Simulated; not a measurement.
The cost of calculations on C3H6FN

C3H6FN (SMILES NC1CC1F) has 11 atoms, and is taken here as neutral and with spin multiplicity 1. A run at the CCSD(T)/def2-SVP level (100 basis functions) took 9.9 s, on 2 threads of an Intel Xeon at 2.7 GHz. Every run below took under a minute.

Neighbour distances include: C–F 1.37 Å, C–N 1.44 Å, C–C 1.50 to 1.52 Å, N–H 1.03 Å. Single points, computed with an electronic-structure code. Each run used 2 threads of an Intel Xeon at 2.7 GHz.

Method   Basis                       Energy (hartree)  Correlation energy (hartree)  Wall time  Notes
MP2      def2-TZVPP (239 functions)  −272.00615        −0.96222                      6.9 s      5 frozen orbitals
CCSD(T)  def2-SVP (100 functions)    −271.55763        −0.83013                      9.9 s      5 frozen orbitals

No ratio is drawn from the two times, since the runs differ in settings.

Another geometry was used too. Neighbour distances include: C–F 1.36 Å, C–N 1.43 Å, C–C 1.49 to 1.52 Å, N–H 1.01 Å. Single point, computed with an electronic-structure code. Settings: def2-SVP (100 functions); no search from other starts. r²SCAN-D4 took 1.9 s on 2 threads of an Arm Neoverse V1. Result: energy −272.12188 hartree, HOMO–LUMO gap 6.79 eV.

The CCSD(T)/def2-SVP run was launched with:
    dft run input.yaml --threads 2 --pin off --max-ram 4350MiB --events-out events.jsonl --progress --plain --runs-dir runs

Times are wall-clock times, each measured once on a shared host, where other jobs can slow it. The times of the program are those of a development build of December 2026. Unless noted, its times include a search for a lower state from other starts. The results hold for the settings shown, and need not be converged.
